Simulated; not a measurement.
# The cost of calculations on CH6OSSn

CH6OSSn (SMILES SC[O][SnH3]) has 10 atoms, and is taken here as neutral and with spin multiplicity 1. A run at the CCSD(T)/def2-TZVPP level (238 basis functions) needed 2.9 min, on 4 threads of an Arm Neoverse V1. Every run below took under five minutes.

Neighbour distances include: Sn–O 1.99 Å, C–S 1.83 Å, C–O 1.38 Å, Sn–H 1.70 Å. Single points, computed with an electronic-structure code. Settings: core potential. Hardware for each run: 4 threads of an Arm Neoverse V1.

| Method | Basis | Energy (hartree) | Correlation energy (hartree) | HOMO–LUMO gap (eV) | Dipole (D) | Wall time | Notes |
| --- | --- | --- | --- | --- | --- | --- | --- |
| PBE-D4 | def2-TZVPP (238 functions) | −729.16444 | – | 4.66 | 0.58 | 2.5 s | also forces |
| r²SCAN-D4 | def2-TZVPP (238 functions) | −729.46455 | – | 5.28 | 0.65 | 4.8 s | also forces |
| B3LYP-D4 | def2-TZVPP (238 functions) | −729.58106 | – | 6.26 | 0.67 | 4.4 s | also forces |
| PBE0-D4 | def2-TZVPP (238 functions) | −729.21263 | – | 6.74 | – | 2.9 s |  |
| ωB97X-V | def2-TZVPP (238 functions) | −729.35833 | – | 10.97 | – | 8.0 s |  |
| B2PLYP | def2-TZVPP (238 functions) | −729.04351 | – | – | – | 5.5 s | 11 frozen orbitals |
| MP2 | def2-QZVPP (446 functions) | −728.34884 | −1.18645 | – | – | 19 s | 11 frozen orbitals |
| CCSD(T) | def2-TZVPP (238 functions) | −728.14129 | −0.99805 | – | – | 2.9 min | 11 frozen orbitals |

At the same numerical settings on the same kind of machine, r²SCAN-D4/def2-TZVPP took about 1.9 times as long as PBE-D4/def2-TZVPP, and B3LYP-D4/def2-TZVPP about 1.8 times. No ratio to PBE-D4/def2-TZVPP is drawn for the other higher levels, since the runs differ in settings.

The CCSD(T)/def2-TZVPP run was launched with `dft run in.yaml --threads 4 --pin off --events-out ev --progress --plain --max-ram 10444MiB`.

Each time is the wall time of a single run on a shared host, where other jobs can slow it. The program was a development build of December 2026, and later builds may differ in speed. Unless noted, its times include a search for a lower state from other starts. Results belong to these settings; their convergence is not shown here.
